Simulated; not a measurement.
The cost of calculations on C5H6BrFS

C5H6BrFS (SMILES CCC(=S)C(F)=CBr) has 14 atoms, and is taken here as neutral and with spin multiplicity 1. A run at the r²SCAN-D4/def2-SVP level (164 basis functions) needed 2.8 s, on 4 threads of an Arm Neoverse V1.

Neighbour distances include: C–Br 1.86 Å, C–S 1.64 Å, C–F 1.35 Å, C–C 1.34 to 1.53 Å. Single points, computed with an electronic-structure code. Hardware for each run: 4 threads of an Arm Neoverse V1.

Method     Basis                     Energy (hartree)  Wall time  Notes
r²SCAN-D4  def2-SVP (164 functions)  −3265.44998       2.8 s      no search from other starts
HF         STO-3G (63 functions)     −3226.33366       0.42 s

No ratio is drawn from the two times, since the runs differ in settings.

The r²SCAN-D4/def2-SVP run was launched with:
    dft run input.yaml --threads 4 --pin off --max-ram 7830MiB --events-out events.jsonl --progress --plain --runs-dir runs

Times are wall-clock times, each measured once on a shared host, where other jobs can slow it. The times of the program are those of a development build of December 2026. Unless noted, its times include a search for a lower state from other starts. The results hold for the settings shown, and need not be converged.
